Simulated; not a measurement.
AlSnH5S: results and run times by method

AlSnH5S has 8 atoms, and is taken here with a charge of +1 and with spin multiplicity 2. A run at the PBE0-D3(BJ)/def2-mTZVPP level (110 basis functions) needed 12 s, on 2 threads of an Arm Neoverse V1. Every run below took under a minute.

Neighbour distances: Sn–S 2.41 Å, Al–S 2.17 Å, Sn–H 1.70 Å, Al–H 1.58 to 1.59 Å. Single points, run with an electronic-structure code. Settings: core potential. Hardware for each run: 2 threads of an Arm Neoverse V1.

Method       Basis                        Energy (hartree)  Wall time  Notes
B3LYP-D4     def2-mTZVP (95 functions)    −857.73299        16 s       unrestricted
PBE0-D3(BJ)  def2-mTZVPP (110 functions)  −857.36487        12 s       restricted open-shell; also forces

No cost ratio is given, since the runs differ in settings.

The PBE0-D3(BJ)/def2-mTZVPP run was launched with:
    dft run in.yaml --threads 2 --pin off --events-out ev --progress --plain --max-ram 4352MiB

Each time is the wall time of a single run on a shared host, where other jobs can slow it. The program was a development build of December 2026, and later builds may differ in speed. Unless noted, its times include a search for a lower state from other starts. The results hold for the settings shown, and need not be converged.
